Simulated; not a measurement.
The cost of calculations on C2H9FGaN

C2H9FGaN has 14 atoms, and is taken here with a charge of +1 and with spin multiplicity 2. A run at the CAM-B3LYP/cc-pVTZ-DK level (289 basis functions) took 14 s, on 4 threads of an Arm Neoverse V2.

Neighbour distances include: Ga–F 1.81 Å, Ga–N 2.15 Å, Ga–C 1.97 Å, N–H 1.01 Å. Single point with forces, run with an electronic-structure code. Settings: cc-pVTZ-DK (289 functions); unrestricted. CAM-B3LYP took 14 s on 4 threads of an Arm Neoverse V2. Result: energy −2180.12733 hartree.

Another geometry was used too. Neighbour distances include: Ga–F 1.90 Å, Ga–N 2.26 Å, Ga–C 2.07 Å, N–H 1.06 to 1.07 Å. The geometry need not be a minimum. Single point with forces, run with an electronic-structure code. Settings: def2-mTZVP (139 functions); restricted open-shell. B3LYP5 took 4.5 s on 4 threads of an Arm Neoverse V2. Result: energy −2160.69061 hartree.

The CAM-B3LYP/cc-pVTZ-DK run was launched with:
    dft run in.yaml --threads 4 --pin off --events-out ev --progress --plain --max-ram 11315MiB

Times are wall-clock times, each measured once on a shared host, where other jobs can slow it. The program was a development build of December 2026, and later builds may differ in speed. Unless noted, its times include a search for a lower state from other starts. The results hold for the settings shown, and need not be converged.
